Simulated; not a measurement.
# Ba8Zr7SnO24: results and run times by method

The system is a periodic cell of composition Ba8Zr7SnO24. A run at the HSE06 level (40 atoms, 1×1×1 shifted k mesh) finished in 2.8 min, on 7 threads of an Arm Neoverse V2.

Cell: 40 atoms, space group P1, edges of 8.351 Å, angles of 90°, 14.56 Å³ per atom. Single points with forces, populations and analysis of states, computed with an electronic-structure code. Settings: a 1×1×1 shifted k mesh; no spin polarisation; symmetry off. Each one ran with 7 threads of an Arm Neoverse V2.

| Method | Basis | Gap (eV) | Largest force (eV/Å) | Wall time |
| --- | --- | --- | --- | --- |
| r²SCAN | PAW, 500 eV | 4.47 | 2.242 | 24 s |
| HSE06 | PAW, 420 eV | 5.53 | 2.217 | 2.8 min |

No ratio is drawn from the two times, since the runs differ in settings. The forces show that the atoms are well away from equilibrium.

The HSE06 run was launched with `dft run in.yaml --threads 7 --pin off --max-ram 13300MiB --runs-dir r --events-out ev --progress --plain`.

Times are wall-clock times, each measured once on a host shared with other jobs, which makes it rough. The program was a development build of December 2026, and later builds may differ in speed. Gaps are read on the k mesh, which can miss the band edges. The 1×1×1 mesh is coarse, and a denser one would cost more. Results belong to these settings; their convergence is not shown here.
